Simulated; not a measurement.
# Li3H6: results and run times by method

Li3H6 has 9 atoms, and is taken here with a charge of −1 and with spin multiplicity 1. A run at the CCSD(T)/def2-TZVPPD level (168 basis functions) took 7.5 s, on 4 threads of an Arm Neoverse V2, building on an earlier run. Every run below took under ten seconds.

Neighbour distances: Li–Li 2.06 to 2.72 Å, Li–H 1.73 to 1.95 Å, H–H 0.77 Å. Single points, computed with an electronic-structure code. Settings: no search from other starts; started from an earlier run. Hardware for each run: 4 threads of an Arm Neoverse V2.

| Method | Basis | Energy (hartree) | Correlation energy (hartree) | HOMO–LUMO gap (eV) | Wall time | Notes |
| --- | --- | --- | --- | --- | --- | --- |
| PBE-D4 | def2-TZVPD (105 functions) | −26.04753 | – | 2.05 | 0.60 s | also forces |
| B97M-V | def2-TZVPD (105 functions) | −26.24148 | – | 2.39 | 2.2 s |  |
| r²SCAN-D4 | def2-TZVPD (105 functions) | −26.10917 | – | 2.65 | 0.95 s |  |
| PBE0-D4 | def2-TZVPD (105 functions) | −26.06539 | – | 3.41 | 1.0 s |  |
| ωB97X-V | def2-TZVPD (105 functions) | −26.12075 | – | 6.45 | 2.1 s |  |
| CCSD(T) | def2-TZVPPD (168 functions) | −26.07870 | −0.30459 | – | 7.5 s | no frozen orbitals |

No ratio to PBE-D4/def2-TZVPD is drawn for the higher levels, since the runs differ in settings. The highest filled level lies above zero in at least one run, where the extra charge is then held only by the finite basis.

The CCSD(T)/def2-TZVPPD run was launched with `dft run in.yaml --threads 4 --pin off --events-out ev --progress --plain --max-ram 3916MiB`.

Times are wall-clock times, each measured once on a host shared with other jobs, which makes it rough. The program was a development build of December 2026, and later builds may differ in speed. The results hold for the settings shown, and need not be converged.
